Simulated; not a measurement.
# How long does r²SCAN take for Cr2Ru?

The system is a crystal of composition Cr2Ru. A relaxation of cell and atoms at the r²SCAN level (6 atoms, 6×6×6 k mesh) needed 11 min, on 1 thread of an Intel Xeon 6975P-C (Granite Rapids).

Starting cell: 6 atoms, space group Fddd, edges of 6.299, 5.290 and 4.918 Å, angles of 76.1°, 54.6° and 49.3°, 16.45 Å³ per atom. Relaxation of cell and atoms, computed with an electronic-structure code. Further output: populations. Settings: plane waves to 500 eV with PAW; a 6×6×6 k mesh; spin-polarised. r²SCAN took 11 min on 1 thread of an Intel Xeon 6975P-C (Granite Rapids). Result: relaxed volume 12.37 Å³/atom, no gap.

Starting cell: 6 atoms, space group Fddd, edges of 6.293, 5.282 and 4.915 Å, angles of 76.1°, 54.6° and 49.3°, 16.40 Å³ per atom. Relaxation of cell and atoms, computed with an electronic-structure code. Further output: populations. Settings: plane waves to 420 eV with PAW; a 6×6×6 k mesh; spin-polarised. PBEsol took 9.6 min on 1 thread of an Intel Xeon Platinum 8259CL (Cascade Lake). Result: relaxed volume 12.18 Å³/atom, no gap.

The r²SCAN run was launched with `dft run input.yaml --threads 1 --pin off --max-ram 2560MiB --backend cpu --events-out ev --progress --plain --runs-dir out`.

Each time is the wall time of a single run on a shared host, where other jobs can slow it. The times of the program are those of a development build of December 2026. With spin, its times can include a search for a lower state. Some runs may not have reached the lowest state. The results hold for the settings shown, and need not be converged.
